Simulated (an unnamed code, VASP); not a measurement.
# KTlO2: results and run times by method

The system is a crystal of composition KTlO2. A relaxation of cell and atoms at the r²SCAN+rVV10 level (4 atoms, 6×6×6 k mesh) needed 18 s in the unnamed code, on 2 threads of an Arm Neoverse V2.

Starting cell: 4 atoms, space group P4/mmm, edges of 3.562, 3.562 and 4.844 Å, angles of 90°, 15.37 Å³ per atom. Relaxation of cell and atoms, computed with the unnamed code. Settings: plane waves to 500 eV with PAW; a 6×6×6 k mesh; no spin polarisation. r²SCAN+rVV10 took 18 s on 2 threads of an Arm Neoverse V2. Result: relaxed volume 15.30 Å³/atom, no gap.

The cell is the same as at the start above. Single point with forces and stress, computed with VASP 6.6.1. Settings: plane waves to 600 eV with PAW (K_sv, O, Tl_d); a 6×6×4 k mesh; no spin polarisation. PBEsol result: no gap, pressure 0.4 GPa.

The r²SCAN+rVV10 run was launched with `dft run input.yaml --threads 2 --pin off --max-ram 2211MiB --backend cpu --events-out ev --progress --plain --runs-dir out`.

Times are wall-clock times, each measured once on a shared host, where other jobs can slow it. The times of the unnamed code are those of a development build of December 2026. The results hold for the settings shown, and need not be converged.
